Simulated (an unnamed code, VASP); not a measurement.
# The cost of calculations on LuPO4

The system is a periodic cell of composition LuPO4. A relaxation of cell and atoms at the r²SCAN+rVV10 level (6 atoms, 6×6×6 k mesh) took 82 s in the unnamed code, on 2 threads of an Arm Neoverse V2.

Starting cell: 6 atoms, edges of 5.867 Å, angles of 120.2°, 120.2° and 89.7°, 23.75 Å³ per atom. Relaxation of cell and atoms, run with the unnamed code. Further output: fields on a grid. Settings: plane waves to 500 eV with PAW; a 6×6×6 k mesh; no spin polarisation. r²SCAN+rVV10 took 82 s on 2 threads of an Arm Neoverse V2. Result: relaxed volume 23.68 Å³/atom, gap 5.02 eV.

The cell is the same as at the start above. Single point with forces and stress, run with VASP 6.6.1. Settings: plane waves to 600 eV with PAW (Lu, O, P); a 6×6×6 k mesh; no spin polarisation; PBEsol. Result: gap 4.75 eV, pressure 0.1 GPa, largest force 0.103 eV/Å.

The r²SCAN+rVV10 run was launched with `dft run input.yaml --threads 2 --pin off --max-ram 2211MiB --backend cpu --events-out ev --progress --plain --runs-dir out`.

Each time is the wall time of a single run on a shared host, where other jobs can slow it. The unnamed code was a development build of December 2026, and later builds may differ in speed. Gaps are read on the k mesh, which can miss the band edges. The results hold for the settings shown, and need not be converged.
